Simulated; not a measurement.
# GeSiH2O2Br at 2 levels of theory: results, times and hardware

GeSiH2O2Br (SMILES O=[SiH][OH+][Ge][Br]) has 7 atoms, and is taken here with a charge of +1 and with spin multiplicity 1. A run at the r²SCAN-D4/def2-SVP level (120 basis functions) took 1.3 s, on 2 threads of an Intel Xeon 6975P-C (Granite Rapids). Every run below took under ten seconds.

Neighbour distances include: Ge–Br 2.28 Å, Ge–O 2.16 Å, Si–O 1.50 to 1.77 Å, Si–H 1.44 Å. Single points, computed with an electronic-structure code. Hardware for each run: 2 threads of an Intel Xeon 6975P-C (Granite Rapids).

| Method | Basis | Energy (hartree) | HOMO–LUMO gap (eV) | Wall time | Notes |
| --- | --- | --- | --- | --- | --- |
| r²SCAN-D4 | def2-SVP (120 functions) | −5091.21123 | 2.97 | 1.3 s | no search from other starts |
| HF | STO-3G (57 functions) | −5030.69830 | – | 0.30 s |  |

No cost ratio is given, since the runs differ in settings.

The r²SCAN-D4/def2-SVP run was launched with `dft run input.yaml --threads 2 --pin off --max-ram 4350MiB --events-out events.jsonl --progress --plain --runs-dir runs`.

Times are wall-clock times, each measured once on a host shared with other jobs, which makes it rough. The times of the program are those of a development build of December 2026. Unless noted, its times include a search for a lower state from other starts. Results belong to these settings; their convergence is not shown here.
